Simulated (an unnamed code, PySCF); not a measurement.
C6H17AlO at 9 levels of theory: results, times and hardware

C6H17AlO has 25 atoms, and is taken here as neutral and with spin multiplicity 1. A run at the CCSD(T)/def2-SVP level (201 basis functions) finished in PySCF, on 4 threads of an Intel Xeon Platinum 8488C (Sapphire Rapids).

Neighbour distances include: Al–O 2.06 Å, Al–C 1.98 to 1.99 Å, C–C 1.53 Å, O–H 0.97 Å. Single points, computed with the unnamed code. Settings: def2-TZVPP. Hardware for each run: one NVIDIA H100 GPU and 4 threads of an AMD EPYC 7R13 (Zen 3).

Method     Energy (hartree)  Dipole (D)  Wall time  Notes
PBE-D4     −556.13274        4.41        2.4 s      also forces
r²SCAN-D4  −556.47225        4.52        3.0 s      also forces
B3LYP-D4   −556.75674        4.52        3.4 s      also forces
PBE0-D4    −556.20523        4.50        3.0 s      also forces
ωB97M-V    −556.49217        4.55        4.7 s      also forces
B2PLYP     −556.27983        –           3.6 s
MP2        −555.44971        –           1.8 s
CCSD(T)    −555.59355        –           34 s

No ratio to PBE-D4 is drawn for the higher levels, because of different settings or a GPU on a shared host.

Another geometry was used too. Neighbour distances include: Al–O 2.05 Å, Al–C 1.98 to 1.99 Å, C–C 1.53 Å, O–H 0.97 Å. Single points, run with PySCF 2.14.0. Settings: density fitting. Hardware for each run: 4 threads of an Intel Xeon Platinum 8488C (Sapphire Rapids).

Method     Basis                       Energy (hartree)  Correlation energy (hartree)  HOMO–LUMO gap (eV)  Dipole (D)  Notes
PBE-D4     def2-TZVPP (497 functions)  −556.13295        –                             3.75                4.41
r²SCAN-D4  def2-TZVPP (497 functions)  −556.47242        –                             4.63                4.52
PBE0-D4    def2-TZVPP (497 functions)  −556.20536        –                             5.86                4.50
PBE-QIDH   def2-TZVPP (497 functions)  −556.06386        –                             –                   –           12 frozen orbitals
MP2        def2-TZVPP (497 functions)  −555.44922        −1.41524                      –                   –           12 frozen orbitals
CCSD(T)    def2-SVP (201 functions)    −554.88805        −1.28700                      –                   –           12 frozen orbitals

The CCSD(T)/def2-SVP run was launched with:
    python input.py

Times are wall-clock times, each measured once on a shared host, where other jobs can slow it. Other jobs may have used the GPU too. The unnamed code was a development build of December 2026, and later builds may differ in speed. Unless noted, its times include a search for a lower state from other starts. Results belong to these settings; their convergence is not shown here.
